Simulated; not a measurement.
# The cost of calculations on CH11OPSi3

CH11OPSi3 (SMILES C[SiH](P)O[SiH2][SiH3]) has 17 atoms, and is taken here as neutral and with spin multiplicity 1. A run at the CCSD(T)/def2-SVP level (155 basis functions) took 28 s, on 4 threads of an Arm Neoverse V1.

Neighbour distances include: Si–P 2.27 Å, Si–Si 2.36 Å, Si–O 1.66 to 1.67 Å, Si–C 1.87 Å. Single points, run with an electronic-structure code. Each one ran with 4 threads of an Arm Neoverse V1.
- MP2 (def2-TZVPP, 384 functions; 22 frozen orbitals): 13 s; energy −1327.81550 hartree, correlation energy −0.94549 hartree
- CCSD(T) (def2-SVP, 155 functions; 22 frozen orbitals): 28 s; energy −1327.15966 hartree, correlation energy −0.86472 hartree

No cost ratio is given, since the runs differ in settings.

Another geometry was used too. Neighbour distances include: Si–P 2.25 Å, Si–Si 2.30 Å, Si–O 1.62 to 1.63 Å, Si–C 1.90 Å. Single point, computed with an electronic-structure code. Settings: def2-SVP (155 functions); no search from other starts. r²SCAN-D4 took 2.4 s on 4 threads of an Arm Neoverse V1. Result: energy −1329.21602 hartree.

The CCSD(T)/def2-SVP run was launched with `dft run input.yaml --threads 4 --pin off --max-ram 7830MiB --events-out events.jsonl --progress --plain --runs-dir runs`.

Each time is the wall time of a single run on a shared host, where other jobs can slow it. The program was a development build of December 2026, and later builds may differ in speed. Unless noted, its times include a search for a lower state from other starts. The results hold for the settings shown, and need not be converged.
